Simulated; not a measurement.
Si2H4OF at 2 levels of theory: results, times and hardware

Si2H4OF (SMILES F[SiH2]O[SiH2-]) has 8 atoms, and is taken here with a charge of −1 and with spin multiplicity 3, which need not be its ground state. A run at the PBE0/def2-TZVPD level (202 basis functions) finished in 9.0 s, on 2 threads of an Intel Xeon 6975P-C (Granite Rapids). Every run below took under ten seconds.

Neighbour distances: Si–F 1.67 Å, Si–O 1.62 to 1.83 Å, Si–H 1.49 to 1.56 Å. Single point, computed with an electronic-structure code. Settings: def2-TZVPD (202 functions); unrestricted. PBE0 took 9.0 s on 2 threads of an Intel Xeon 6975P-C (Granite Rapids). Result: energy −756.17549 hartree.

Another geometry was used too. Neighbour distances: Si–F 1.64 Å, Si–O 1.55 to 1.78 Å, Si–H 1.47 to 1.51 Å. Single point, run with an electronic-structure code. Settings: def2-SVPD (126 functions); unrestricted; no search from other starts. r²SCAN-D4 took 2.2 s on 2 threads of an Intel Xeon 6975P-C (Granite Rapids). Result: energy −756.05311 hartree.

The highest filled level lies above zero in at least one run, where the extra charge is then held only by the finite basis.

The PBE0/def2-TZVPD run was launched with:
    dft run input.yaml --threads 2 --pin off --max-ram 4350MiB --events-out events.jsonl --progress --plain --runs-dir runs

Each time is the wall time of a single run on a shared host, where other jobs can slow it. The program was a development build of December 2026, and later builds may differ in speed. Unless noted, its times include a search for a lower state from other starts. The results hold for the settings shown, and need not be converged.
